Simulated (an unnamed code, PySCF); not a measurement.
# CH9ClSi3: results and run times by method

CH9ClSi3 (SMILES [SiH3]C([SiH3])([SiH3])Cl) has 14 atoms, and is taken here as neutral and with spin multiplicity 1. A TDDFT calculation at the B3LYP/def2-SVPD level (191 basis functions) took 21 s in PySCF, on 1 thread of an Arm Neoverse V2.

Neighbour distances at the start: C–Cl 1.78 Å, Si–C 1.77 to 1.82 Å, Si–H 1.37 to 1.54 Å. Geometry optimisation, computed with the unnamed code. Settings: STO-3G (50 functions); no search from other starts; PBE0-D4. Result: energy −1356.14354 hartree, dipole 2.42 D.

Another geometry was used too. Neighbour distances: C–Cl 1.83 Å, Si–C 1.90 Å, Si–H 1.49 to 1.50 Å. TDDFT calculation with polarisability, computed with PySCF 2.14.0 (with in-house routines). Settings: def2-SVPD (191 functions); density fitting; continuum solvent, acetone. B3LYP (6 singlets) took 21 s on 1 thread of an Arm Neoverse V2. Result: lowest singlet excitation 5.93 eV, HOMO–LUMO gap 7.13 eV.

The PBE0-D4/STO-3G run was launched with `dft run input.yaml --threads 1 --pin off --max-ram 2048MiB --backend cpu --events-out ev --progress --plain --runs-dir out`.

Times are wall-clock times, each measured once on a host shared with other jobs, which makes it rough. The unnamed code was a development build of December 2026. The results hold for the settings shown, and need not be converged.
